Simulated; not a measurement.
# MgSiH4S: results and run times by method

MgSiH4S has 7 atoms, and is taken here as neutral and with spin multiplicity 1. A run at the CCSD(T)/def2-TZVPP level (172 basis functions) needed 11 s, on 2 threads of an AMD EPYC 9R45 (Zen 5). Every run below took under a minute.

Neighbour distances include: Si–S 2.29 Å, Mg–Si 2.60 Å, S–H 1.35 to 1.36 Å, Si–H 1.52 Å. Single points, run with an electronic-structure code. Settings: def2-TZVPP (172 functions). Hardware for each run: 2 threads of an AMD EPYC 9R45 (Zen 5).
- PBE-D4: 0.60 s; energy −889.67442 hartree
- r²SCAN-D4: 1.1 s; energy −890.03187 hartree
- B3LYP-D4: 0.85 s; energy −890.18979 hartree
- PBE0-D4: 0.85 s; energy −889.75112 hartree, HOMO–LUMO gap 3.96 eV
- ωB97M-V: 2.9 s; energy −890.04457 hartree
- CCSD(T) (11 frozen orbitals): 11 s; energy −888.92731 hartree, correlation energy −0.59058 hartree

With matching settings and hardware, ωB97M-V took about 2.5 times as long as r²SCAN-D4, and CCSD(T) about 9.1 times. No ratio to r²SCAN-D4 is drawn for B3LYP-D4 or PBE0-D4, because of a very short run.

The CCSD(T) run was launched with `dft run in.yaml --threads 2 --pin off --events-out ev --progress --plain --max-ram 4352MiB`.

Times are wall-clock times, each measured once on a shared host, where other jobs can slow it. The program was a development build of December 2026, and later builds may differ in speed. Unless noted, its times include a search for a lower state from other starts. The results hold for the settings shown, and need not be converged.
